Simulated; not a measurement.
# The cost of calculations on CH4BrGaSi

CH4BrGaSi (SMILES [Ga][CH2][SiH2]Br) has 8 atoms, and is taken here as neutral and with spin multiplicity 3, which need not be its ground state. A run at the PBE0/def2-TZVPD level (227 basis functions) needed 32 s, on 2 threads of an AMD EPYC 7R43 (Zen 3).

Neighbour distances include: Si–Br 2.34 Å, Ga–C 2.17 Å, Si–C 1.85 Å, Si–H 1.50 Å. Single point, computed with an electronic-structure code. Settings: def2-TZVPD (227 functions); unrestricted. PBE0 took 32 s on 2 threads of an AMD EPYC 7R43 (Zen 3). Result: energy −4828.27271 hartree.

Another geometry was used too. Neighbour distances include: Si–Br 2.25 Å, Ga–C 2.18 Å, Si–C 1.87 Å, Si–H 1.47 Å. Single point, computed with an electronic-structure code. Settings: def2-SVP (116 functions); unrestricted; no search from other starts. r²SCAN-D4 took 7.5 s on 2 threads of an AMD EPYC 7R43 (Zen 3). Result: energy −4828.22180 hartree.

The PBE0/def2-TZVPD run was launched with `dft run input.yaml --threads 2 --pin off --max-ram 4350MiB --events-out events.jsonl --progress --plain --runs-dir runs`.

Each time is the wall time of a single run on a shared host, where other jobs can slow it. The times of the program are those of a development build of December 2026. Unless noted, its times include a search for a lower state from other starts. The results hold for the settings shown, and need not be converged.
